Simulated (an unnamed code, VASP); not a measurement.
# Li2ZnGeTe4: results and run times by method

The system is a crystal of composition Li2ZnGeTe4. A relaxation of cell and atoms at the r²SCAN+rVV10 level (8 atoms, 6×6×6 k mesh) took 2.3 min in the unnamed code, on 4 threads of an Arm Neoverse V1.

Starting cell: 8 atoms, space group I-4, edges of 7.341 Å, angles of 129°, 129° and 75.1°, 29.11 Å³ per atom. Relaxation of cell and atoms, run with the unnamed code. Settings: plane waves to 500 eV with PAW; a 6×6×6 k mesh; no spin polarisation. r²SCAN+rVV10 took 2.3 min on 4 threads of an Arm Neoverse V1. Result: relaxed volume 29.38 Å³/atom, gap 1.23 eV.

The cell is the same as at the start above. Single point with forces and stress, run with VASP 6.6.1. Settings: plane waves to 750 eV with PAW (Ge_d, Li_sv, Te, Zn); a 6×6×6 k mesh; no spin polarisation; PBEsol. Result: gap 0.93 eV, pressure 0.1 GPa, largest force 0.009 eV/Å.

The r²SCAN+rVV10 run was launched with `dft run input.yaml --threads 4 --pin off --max-ram 4608MiB --backend cpu --events-out ev --progress --plain --runs-dir out`.

Times are wall-clock times, each measured once on a host shared with other jobs, which makes it rough. The times of the unnamed code are those of a development build of December 2026. Gaps are read on the k mesh, which can miss the band edges. The results hold for the settings shown, and need not be converged.
